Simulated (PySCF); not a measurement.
# C7H8P at 2 levels of theory: results, times and hardware

C7H8P (SMILES C=Cc1ccc(C)[p-]1) has 16 atoms, and is taken here with a charge of −1 and with spin multiplicity 1. An NMR calculation at the PBE0/pcSseg-1 level (183 basis functions) took 36 s in PySCF, on 1 thread of an Arm Neoverse V1.

Neighbour distances: C–P 1.75 to 1.77 Å, C–C 1.34 to 1.50 Å, C–H 1.08 to 1.10 Å. NMR calculations with field gradients and a triplet excitation, run with PySCF 2.14.0 (with in-house routines). Settings: density fitting. Each run used 1 thread of an Arm Neoverse V1.
- HSE06 (cc-pVDZ, 156 functions): 45 s; mean C shielding 88.0 ppm, mean H shielding 27.40 ppm, HOMO–LUMO gap 3.88 eV
- PBE0 (pcSseg-1, 183 functions; also fields on a grid): 36 s; mean C shielding 71.4 ppm, mean H shielding 27.23 ppm, HOMO–LUMO gap 4.58 eV

No cost ratio is given, since the runs differ in settings.

Times are wall-clock times, each measured once on a host shared with other jobs, which makes it rough. Results belong to these settings; their convergence is not shown here.
